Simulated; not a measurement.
# SiH2TeCl at 6 levels of theory: results, times and hardware

SiH2TeCl has 5 atoms, and is taken here with a charge of +1 and with spin multiplicity 1. A run at the CCSD(T)/def2-TZVPP level (162 basis functions) needed 40 s, on 2 threads of an Arm Neoverse V1. Every run below took under a minute.

Neighbour distances: Si–Te 2.37 Å, Si–Cl 1.97 Å, Te–H 1.66 Å, Si–H 1.47 Å. Single points, computed with an electronic-structure code. Settings: def2-TZVPP (162 functions); core potential. Each run used 2 threads of an Arm Neoverse V1.
- PBE-D4: 1.8 s; energy −1018.36860 hartree
- r²SCAN-D4: 4.0 s; energy −1018.75441 hartree
- B3LYP-D4: 2.5 s; energy −1018.83663 hartree
- PBE0-D4: 2.6 s; energy −1018.44640 hartree, HOMO–LUMO gap 4.75 eV
- ωB97M-V: 8.0 s; energy −1018.62804 hartree
- CCSD(T) (14 frozen orbitals): 40 s; energy −1017.18718 hartree, correlation energy −0.78313 hartree

At the same numerical settings on the same kind of machine, r²SCAN-D4 took about 2.3 times as long as PBE-D4, ωB97M-V about 4.6 times and CCSD(T) about 23 times.

The CCSD(T) run was launched with `dft run in.yaml --threads 2 --pin off --events-out ev --progress --plain --max-ram 4352MiB`.

Each time is the wall time of a single run on a shared host, where other jobs can slow it. The program was a development build of December 2026, and later builds may differ in speed. Unless noted, its times include a search for a lower state from other starts. The results hold for the settings shown, and need not be converged.
